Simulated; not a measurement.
# Cu2ZnSiSe4 at 4 levels of theory: results, times and hardware

The system is a crystal of composition Cu2ZnSiSe4. A run at the HSE06 level (8 atoms, 4×4×4 k mesh) finished in 7.1 min, on 4 threads of an Arm Neoverse N1.

Cell: 8 atoms, space group I-42m, edges of 6.779 Å, angles of 131.9°, 131.9° and 70.3°, 21.12 Å³ per atom. Single points with forces, stress and bands on a path, run with an electronic-structure code. Settings: no spin polarisation. Hardware for each run: 4 threads of an Arm Neoverse N1.
- PBE (plane waves to 420 eV with PAW; 6×6×6 mesh): 43 s; gap 0.42 eV, pressure 2.3 GPa, largest force 0.127 eV/Å
- r²SCAN (plane waves to 500 eV with PAW; 6×6×6 mesh): 46 s; gap 0.80 eV, pressure 0.0 GPa, largest force 0.002 eV/Å
- HSE06 (plane waves to 420 eV with PAW; 4×4×4 mesh; also fields on a grid): 7.1 min; gap 1.57 eV, pressure 0.9 GPa, largest force 0.285 eV/Å
- PBE0 (plane waves to 420 eV with PAW; 4×4×4 mesh): 7.4 min; gap 2.21 eV, pressure 0.8 GPa, largest force 0.296 eV/Å

No ratio to PBE is drawn for r²SCAN, HSE06 or PBE0, since the runs differ in settings.

Starting cell: 8 atoms, space group I-42m, edges of 6.845 Å, angles of 131.8°, 131.8° and 70.5°, 21.82 Å³ per atom. Relaxation of cell and atoms, run with an electronic-structure code. Settings: plane waves to 500 eV with PAW; a 6×6×6 k mesh; no spin polarisation. r²SCAN took 2.6 min on 4 threads of an Arm Neoverse N1. Result: relaxed volume 21.12 Å³/atom, gap 0.80 eV.

The HSE06 run was launched with `dft run input.yaml --threads 4 --pin off --max-ram 5529MiB --backend cpu --events-out ev --progress --plain --runs-dir out`.

Times are wall-clock times, each measured once on a shared host, where other jobs can slow it. The times of the program are those of a development build of December 2026. Gaps are read on the k mesh, which can miss the band edges. Results belong to these settings; their convergence is not shown here.
